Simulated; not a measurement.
# What PBE and r²SCAN cost for BSiN2

The system is a crystal of composition BSiN2. A run at the r²SCAN level (16 atoms, 6×6×8 k mesh) finished in 2.2 min, on 1 thread of an Arm Neoverse V1. Every run below took under ten minutes.

Cell: 16 atoms, space group Pna2_1, edges of 5.334, 6.359 and 4.706 Å, angles of 90°, 9.98 Å³ per atom. Single points with forces and stress, computed with an electronic-structure code. Settings: a 6×6×8 k mesh; no spin polarisation. Hardware for each run: 1 thread of an Arm Neoverse V1.
- PBE (plane waves to 420 eV with PAW; also bands on a path, DOS, populations and fields on a grid): 9.3 min; no gap, pressure 0.0 GPa, largest force 0.005 eV/Å
- r²SCAN (plane waves to 500 eV with PAW): 2.2 min; no gap, pressure −4.1 GPa, largest force 0.367 eV/Å

No cost ratio is given, since the runs differ in settings.

The r²SCAN run was launched with `dft run input.yaml --threads 1 --pin off --max-ram 2560MiB --backend cpu --events-out ev --progress --plain --runs-dir out`.

Each time is the wall time of a single run on a host shared with other jobs, which makes it rough. The program was a development build of December 2026, and later builds may differ in speed. The results hold for the settings shown, and need not be converged.
